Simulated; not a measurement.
# How long does PBE0 take for CH8GeSi?

CH8GeSi (SMILES C[SiH2][GeH3]) has 11 atoms, and is taken here as neutral and with spin multiplicity 3, which need not be its ground state. A run at the PBE0/def2-TZVPD level (206 basis functions) finished in 35 s, on 2 threads of an Arm Neoverse V2. Every run below took under a minute.

Neighbour distances include: Ge–Si 2.38 Å, Si–C 1.88 Å, Ge–H 1.54 Å, Si–H 1.50 Å. Single point, computed with an electronic-structure code. Settings: def2-TZVPD (206 functions); unrestricted. PBE0 took 35 s on 2 threads of an Arm Neoverse V2. Result: energy −2408.77247 hartree.

Another geometry was used too. Neighbour distances include: Ge–Si 2.34 Å, Si–C 1.90 Å, Ge–H 1.50 Å, Si–H 1.47 Å. Single point, computed with an electronic-structure code. Settings: def2-SVP (104 functions); unrestricted; no search from other starts. r²SCAN-D4 took 4.5 s on 2 threads of an Arm Neoverse V2. Result: energy −2408.72515 hartree.

The PBE0/def2-TZVPD run was launched with `dft run input.yaml --threads 2 --pin off --max-ram 5220MiB --events-out events.jsonl --progress --plain --runs-dir runs`.

Each time is the wall time of a single run on a shared host, where other jobs can slow it. The times of the program are those of a development build of December 2026. Unless noted, its times include a search for a lower state from other starts. The results hold for the settings shown, and need not be converged.
